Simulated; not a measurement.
# What HF and r²SCAN cost for C2F2LiO

C2F2LiO has 6 atoms, and is taken here as neutral and with spin multiplicity 2. A run at the r²SCAN-D4/def2-SVP level (79 basis functions) finished in 5.4 s, on 1 thread of an Arm Neoverse V1.

Neighbour distances include: C–F 1.29 Å, C–O 1.19 Å, C–C 1.26 Å, Li–F 1.59 Å. Single points, computed with an electronic-structure code. Settings: unrestricted. Each run used 1 thread of an Arm Neoverse V1.
- r²SCAN-D4 (def2-SVP, 79 functions; no search from other starts): 5.4 s; energy −358.13094 hartree
- HF (STO-3G, 30 functions): 1.3 s; energy −351.92512 hartree

No cost ratio is given, since the runs differ in settings. ⟨S²⟩ of the unrestricted determinant reaches 1.22, against 0.75 for a pure spin state.

The r²SCAN-D4/def2-SVP run was launched with `dft run input.yaml --threads 1 --pin off --max-ram 2610MiB --events-out events.jsonl --progress --plain --runs-dir runs`.

Each time is the wall time of a single run on a host shared with other jobs, which makes it rough. The times of the program are those of a development build of December 2026. Unless noted, its times include a search for a lower state from other starts. Results belong to these settings; their convergence is not shown here.
